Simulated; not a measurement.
# How long does r²SCAN take for CH6AlBO?

CH6AlBO has 10 atoms, and is taken here as neutral and with spin multiplicity 1. A run at the r²SCAN-D4/def2-SVP level (90 basis functions) finished in 1.5 s, on 2 threads of an Arm Neoverse V1. Every run below took under ten seconds.

Neighbour distances include: Al–O 1.64 Å, Al–C 2.03 Å, Al–B 2.52 Å, B–C 1.52 Å. Single points, computed with an electronic-structure code. Each one ran with 2 threads of an Arm Neoverse V1.
- r²SCAN-D4 (def2-SVP, 90 functions; no search from other starts): 1.5 s; energy −383.95337 hartree
- HF (STO-3G, 30 functions): 0.12 s; energy −378.12917 hartree

No ratio is drawn from the two times, since the runs differ in settings.

The r²SCAN-D4/def2-SVP run was launched with `dft run input.yaml --threads 2 --pin off --max-ram 4350MiB --events-out events.jsonl --progress --plain --runs-dir runs`.

Times are wall-clock times, each measured once on a shared host, where other jobs can slow it. The program was a development build of December 2026, and later builds may differ in speed. Unless noted, its times include a search for a lower state from other starts. The results hold for the settings shown, and need not be converged.
